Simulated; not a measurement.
How long does CCSD(T) take for C3H5InS?

C3H5InS (SMILES [CH3][InH][C]#CS) has 10 atoms, and is taken here as neutral and with spin multiplicity 1. A run at the CCSD(T)/def2-TZVPP level (255 basis functions) finished in 3.8 min, on 4 threads of an Arm Neoverse V2. Every run below took under five minutes.

Neighbour distances include: In–C 2.10 to 2.14 Å, C–S 1.67 Å, C–C 1.22 Å, In–H 1.72 Å. Single points, run with an electronic-structure code. Settings: core potential. Each one ran with 4 threads of an Arm Neoverse V2.

Method     Basis                       Energy (hartree)  Correlation energy (hartree)  HOMO–LUMO gap (eV)  Dipole (D)  Wall time  Notes
LDA        def2-TZVPP (255 functions)  −702.83641        –                             3.28                –           1.3 s
BLYP-D4    def2-TZVPP (255 functions)  −705.54791        –                             3.24                –           2.7 s
B97M-V     def2-TZVPP (255 functions)  −705.53524        –                             3.61                –           11 s
r²SCAN-D4  def2-TZVPP (255 functions)  −705.60124        –                             3.80                1.54        5.0 s      also forces
BHLYP-D4   def2-TZVPP (255 functions)  −705.48017        –                             6.68                –           3.7 s
HSE06-D4   def2-TZVPP (255 functions)  −705.33193        –                             4.36                –           3.5 s
PBE0-D4    def2-TZVPP (255 functions)  −705.34797        –                             5.11                –           3.4 s
PBE-QIDH   def2-TZVPP (255 functions)  −705.03267        –                             –                   –           6.5 s      12 frozen orbitals
MP2        def2-QZVPP (473 functions)  −704.42641        −1.17535                      –                   –           22 s       12 frozen orbitals
RPA@PBE    def2-TZVPP (255 functions)  −704.65941        −1.49045                      –                   –           8.5 s      12 frozen orbitals
CCSD(T)    def2-TZVPP (255 functions)  −704.25111        −1.01750                      –                   –           3.8 min    12 frozen orbitals

On like hardware and at like settings, PBE-QIDH/def2-TZVPP took about 5.0 times as long as LDA/def2-TZVPP, RPA@PBE/def2-TZVPP about 6.5 times and CCSD(T)/def2-TZVPP about 180 times. No ratio to LDA/def2-TZVPP is drawn for r²SCAN-D4/def2-TZVPP or MP2/def2-QZVPP, since the runs differ in settings.

The CCSD(T)/def2-TZVPP run was launched with:
    dft run in.yaml --threads 4 --pin off --events-out ev --progress --plain --max-ram 10444MiB

Times are wall-clock times, each measured once on a shared host, where other jobs can slow it. The times of the program are those of a development build of December 2026. Unless noted, its times include a search for a lower state from other starts. The results hold for the settings shown, and need not be converged.
